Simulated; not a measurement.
# C3H6IN at 8 levels of theory: results, times and hardware

C3H6IN (SMILES C=C(I)NC) has 11 atoms, and is taken here as neutral and with spin multiplicity 1. A run at the CCSD(T)/def2-TZVPP level (258 basis functions) needed 3.9 min, on 4 threads of an Intel Xeon Platinum 8375C (Ice Lake). Every run below took under five minutes.

Neighbour distances include: C–I 2.10 Å, C–N 1.37 to 1.44 Å, C–C 1.33 Å, N–H 1.01 Å. Single points, computed with an electronic-structure code. Settings: core potential. Hardware for each run: 4 threads of an Intel Xeon Platinum 8375C (Ice Lake).

| Method | Basis | Energy (hartree) | Correlation energy (hartree) | HOMO–LUMO gap (eV) | Dipole (D) | Wall time | Notes |
| --- | --- | --- | --- | --- | --- | --- | --- |
| PBE-D4 | def2-TZVPP (258 functions) | −470.20081 | – | 3.42 | 2.24 | 3.1 s | also forces |
| r²SCAN-D4 | def2-TZVPP (258 functions) | −470.44298 | – | 3.83 | 2.33 | 6.5 s | also forces |
| PBE0-D4 | def2-TZVPP (258 functions) | −470.24094 | – | 5.44 | – | 2.9 s |  |
| ωB97M-V | def2-TZVPP (258 functions) | −470.32858 | – | 9.56 | 2.13 | 11 s | also forces |
| ωB97X-V | def2-TZVPP (258 functions) | −470.36271 | – | 9.80 | – | 9.0 s |  |
| B2PLYP | def2-TZVPP (258 functions) | −470.10744 | – | – | – | 6.5 s | 8 frozen orbitals |
| MP2 | def2-QZVPP (490 functions) | −469.67598 | −1.43037 | – | – | 37 s | 8 frozen orbitals |
| CCSD(T) | def2-TZVPP (258 functions) | −469.49098 | −1.25477 | – | – | 3.9 min | 8 frozen orbitals |

At the same numerical settings on the same kind of machine, r²SCAN-D4/def2-TZVPP took about 2.1 times as long as PBE-D4/def2-TZVPP, and ωB97M-V/def2-TZVPP about 3.5 times. No ratio to PBE-D4/def2-TZVPP is drawn for the other higher levels, since the runs differ in settings.

The CCSD(T)/def2-TZVPP run was launched with `dft run in.yaml --threads 4 --pin off --events-out ev --progress --plain --max-ram 10444MiB`.

Times are wall-clock times, each measured once on a host shared with other jobs, which makes it rough. The times of the program are those of a development build of December 2026. Unless noted, its times include a search for a lower state from other starts. Results belong to these settings; their convergence is not shown here.
